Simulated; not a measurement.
# Timings for Ti3PdSi: PBE and r²SCAN

The system is a crystal of composition Ti3PdSi. A run at the r²SCAN level (5 atoms, 10×10×4 k mesh) finished in 56 s, on 1 thread of an AMD EPYC (Zen 3). Every run below took under five minutes.

Cell: 5 atoms, space group P4/mmm, edges of 3.497, 3.497 and 7.432 Å, angles of 90°, 18.17 Å³ per atom. Single points with forces and stress, computed with an electronic-structure code. Settings: a 10×10×4 k mesh; no spin polarisation. Each run used 1 thread of an AMD EPYC (Zen 3).

| Method | Basis | Gap (eV) | Pressure (GPa) | Largest force (eV/Å) | Wall time | Notes |
| --- | --- | --- | --- | --- | --- | --- |
| PBE | PAW, 420 eV | none | 0.0 | 0.002 | 2.8 min | also bands on a path, DOS, Bader charges, populations and fields on a grid |
| r²SCAN | PAW, 500 eV | none | −1.7 | 0.136 | 56 s |  |

No cost ratio is given, since the runs differ in settings.

The r²SCAN run was launched with `dft run input.yaml --threads 1 --pin off --max-ram 2560MiB --backend cpu --events-out ev --progress --plain --runs-dir out`.

Each time is the wall time of a single run on a shared host, where other jobs can slow it. The times of the program are those of a development build of December 2026. Results belong to these settings; their convergence is not shown here.
